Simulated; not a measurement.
# The cost of calculations on KAuF4

The system is a crystal of composition KAuF4. A run at the r²SCAN level (12 atoms, 5×5×5 k mesh) needed 23 s, on 1 thread of an Intel Xeon 6975P-C (Granite Rapids). Every run below took under five minutes.

Starting cell: 12 atoms, space group I4/mcm, edges of 7.079 Å, angles of 129.8°, 129.8° and 73.7°, 17.02 Å³ per atom. Relaxations of cell and atoms, run with an electronic-structure code. Settings: plane waves to 420 eV with PAW; a 6×6×6 k mesh; no spin polarisation.
- PBE: 2.6 min on 1 thread of an Intel Xeon Platinum 8375C (Ice Lake); relaxed volume 18.54 Å³/atom, gap 2.41 eV
- PBEsol: 34 s on one NVIDIA H100 GPU and 2 threads of an AMD EPYC 7R13 (Zen 3); relaxed volume 17.29 Å³/atom, gap 2.47 eV

No cost ratio is given, since the runs differ in hardware and settings.

Another cell: 12 atoms, space group I4/mcm, edges of 7.093 Å, angles of 130°, 130° and 73.3°, 17.01 Å³ per atom. Single point with forces, stress, populations, fields on a grid and field gradients, run with an electronic-structure code. Settings: plane waves to 500 eV with PAW; a 5×5×5 k mesh; no spin polarisation. r²SCAN took 23 s on 1 thread of an Intel Xeon 6975P-C (Granite Rapids). Result: gap 2.84 eV, pressure −1.1 GPa, largest force 0.305 eV/Å.

The r²SCAN run was launched with `dft run input.yaml --threads 1 --pin off --max-ram 2560MiB --backend cpu --events-out ev --progress --plain --runs-dir out`.

Each time is the wall time of a single run on a host shared with other jobs, which makes it rough. Other jobs may have used the GPU too. The times of the program are those of a development build of December 2026. Gaps are read on the k mesh, which can miss the band edges. The results hold for the settings shown, and need not be converged.
